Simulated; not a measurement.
# What HF and r²SCAN cost for C5H7FN2Si

C5H7FN2Si (SMILES C=C[SiH2]n1cnc(F)c1) has 16 atoms, and is taken here as neutral and with spin multiplicity 1. A run at the r²SCAN-D4/def2-SVP level (165 basis functions) needed 2.4 s, on 4 threads of an Arm Neoverse V1. Every run below took under ten seconds.

Neighbour distances include: Si–N 1.77 Å, Si–C 1.88 Å, C–F 1.33 Å, C–N 1.30 to 1.37 Å. Single points, run with an electronic-structure code. Each run used 4 threads of an Arm Neoverse V1.

| Method | Basis | Energy (hartree) | Wall time | Notes |
| --- | --- | --- | --- | --- |
| r²SCAN-D4 | def2-SVP (165 functions) | −692.93247 | 2.4 s | no search from other starts |
| HF | STO-3G (56 functions) | −682.20069 | 0.26 s |  |

No cost ratio is given, since the runs differ in settings.

The r²SCAN-D4/def2-SVP run was launched with `dft run input.yaml --threads 4 --pin off --max-ram 7830MiB --events-out events.jsonl --progress --plain --runs-dir runs`.

Each time is the wall time of a single run on a shared host, where other jobs can slow it. The program was a development build of December 2026, and later builds may differ in speed. Unless noted, its times include a search for a lower state from other starts. Results belong to these settings; their convergence is not shown here.
